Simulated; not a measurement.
# How long does r²SCAN0 take for Ba?

The system is a periodic cell of composition Ba. A run at the r²SCAN0-D3(BJ)-ATM level (2 atoms, 4×4×3 k mesh) needed 80 s, on 2 threads of an AMD EPYC 7R43 (Zen 3).

Cell: 2 atoms, edges of 4.386, 4.386 and 7.190 Å, angles of 90°, 90° and 70°, 65.00 Å³ per atom. Single points with forces and stress, run with an electronic-structure code. Settings: no spin polarisation.

| Method | Basis | k mesh | Gap (eV) | Pressure (GPa) | Largest force (eV/Å) | Wall time | Hardware | Notes |
| --- | --- | --- | --- | --- | --- | --- | --- | --- |
| PBE | norm-conserving potentials, 1100 eV | 12×12×8 | none | −0.2 | 0.022 | 54 s | 2 threads, Arm Neoverse V1 |  |
| PBEsol | all-electron LAPW | 9×9×5 | none | −0.9 | 0.021 | 32 s | 1 thread, Arm Neoverse V2 | also bands on a path, DOS, populations and band characters |
| r²SCAN0-D3(BJ)-ATM | PAW, 500 eV | 4×4×3 | none | 0.0 | 0.023 | 80 s | 2 threads, AMD EPYC 7R43 (Zen 3) | also DOS |

No ratio to PBE is drawn for r²SCAN0-D3(BJ)-ATM, since the runs differ in hardware and settings.

Starting cell: 1 atom, space group I4/mmm, edges of 3.459 Å, angles of 108°, 108° and 112.4°, 31.79 Å³ per atom. Relaxation of cell and atoms, computed with an electronic-structure code. Settings: plane waves to 500 eV with PAW; an 8×8×8 k mesh; no spin polarisation. r²SCAN took 30 s on 1 thread of an Arm Neoverse V2. Result: relaxed volume 63.12 Å³/atom, no gap.

The r²SCAN0-D3(BJ)-ATM run was launched with `dft run input.yaml --threads 2 --pin off --max-ram 5120MiB --backend cpu --events-out ev --progress --plain --runs-dir out`.

Times are wall-clock times, each measured once on a shared host, where other jobs can slow it. The times of the program are those of a development build of December 2026. Results belong to these settings; their convergence is not shown here.
